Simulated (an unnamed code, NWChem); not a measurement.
# C3H5P: results and run times by method

C3H5P (SMILES C=CP=C) has 9 atoms, and is taken here as neutral and with spin multiplicity 1.

Neighbour distances: C–P 1.67 to 1.81 Å, C–C 1.33 Å, C–H 1.08 Å. Single points with forces, run with NWChem 7.3.0. Each one ran with 1 thread of an Intel Xeon 6975P-C (Granite Rapids).

| Method | Basis | Energy (hartree) | HOMO–LUMO gap (eV) | Dipole (D) | Wall time | Notes |
| --- | --- | --- | --- | --- | --- | --- |
| HF | 3-21G (50 functions) | −454.80243 | 10.93 | 1.28 | 2.9 s |  |
| B3LYP | 6-31G* (74 functions) | −458.61972 | 4.97 | 1.21 | 29 s | Cartesian functions |

No cost ratio is given, since the runs differ in settings.

Another geometry was used too. Neighbour distances: C–P 1.68 to 1.82 Å, C–C 1.35 Å, C–H 1.10 to 1.11 Å. Single point, computed with the unnamed code. Settings: def2-TZVP (160 functions), CCSD(T) (8 frozen orbitals). Result: energy −457.94051 hartree, correlation energy −0.69574 hartree.

The CCSD(T)/def2-TZVP run was launched with `dft run input.yaml --threads 2 --pin off --max-ram 4350MiB --events-out events.jsonl --progress --plain --runs-dir runs`.

Each time is the wall time of a single run on a host shared with other jobs, which makes it rough. The unnamed code was a development build of December 2026. The results hold for the settings shown, and need not be converged.
